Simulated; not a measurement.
# The cost of calculations on C3H7AlO

C3H7AlO has 12 atoms, and is taken here as neutral and with spin multiplicity 1. A run at the CCSD(T)/def2-TZVPP level (264 basis functions) took 39 s, on 4 threads of an Intel Xeon 6975P-C (Granite Rapids). Every run below took under a minute.

Neighbour distances include: Al–O 1.82 Å, Al–C 2.24 to 2.28 Å, C–O 1.32 Å, C–C 1.37 to 1.49 Å. Single points, computed with an electronic-structure code. Hardware for each run: 4 threads of an Intel Xeon 6975P-C (Granite Rapids).

| Method | Basis | Energy (hartree) | Correlation energy (hartree) | HOMO–LUMO gap (eV) | Dipole (D) | Wall time | Notes |
| --- | --- | --- | --- | --- | --- | --- | --- |
| LDA | def2-TZVPP (264 functions) | −433.57442 | – | 4.55 | – | 0.75 s |  |
| BLYP-D4 | def2-TZVPP (264 functions) | −436.22802 | – | 4.59 | – | 1.2 s |  |
| B97M-V | def2-TZVPP (264 functions) | −436.21370 | – | 5.16 | – | 4.4 s |  |
| r²SCAN-D4 | def2-TZVPP (264 functions) | −436.14975 | – | 5.07 | 2.52 | 2.8 s | also forces |
| CAM-B3LYP-D4 | def2-TZVPP (264 functions) | −436.20247 | – | 9.17 | – | 2.0 s |  |
| HSE06-D4 | def2-TZVPP (264 functions) | −435.92984 | – | 5.97 | – | 2.3 s |  |
| PBE0-D4 | def2-TZVPP (264 functions) | −435.94716 | – | 6.75 | – | 1.6 s |  |
| B2PLYP | def2-TZVPP (264 functions) | −436.00510 | – | – | – | 3.2 s | 9 frozen orbitals |
| MP2 | def2-QZVPP (508 functions) | −435.45224 | −0.87662 | – | – | 14 s | 9 frozen orbitals |
| RPA@PBE | def2-TZVPP (264 functions) | −435.86325 | −1.36363 | – | – | 3.2 s | 9 frozen orbitals |
| CCSD(T) | def2-TZVPP (264 functions) | −435.45439 | −0.89520 | – | – | 39 s | 9 frozen orbitals |

On like hardware and at like settings, B2PLYP/def2-TZVPP took about 2.6 times as long as BLYP-D4/def2-TZVPP, RPA@PBE/def2-TZVPP about 2.6 times and CCSD(T)/def2-TZVPP about 31 times. No ratio to BLYP-D4/def2-TZVPP is drawn for r²SCAN-D4/def2-TZVPP or MP2/def2-QZVPP, since the runs differ in settings.

The CCSD(T)/def2-TZVPP run was launched with `dft run in.yaml --threads 4 --pin off --events-out ev --progress --plain --max-ram 10444MiB`.

Times are wall-clock times, each measured once on a host shared with other jobs, which makes it rough. The times of the program are those of a development build of December 2026. Unless noted, its times include a search for a lower state from other starts. Results belong to these settings; their convergence is not shown here.
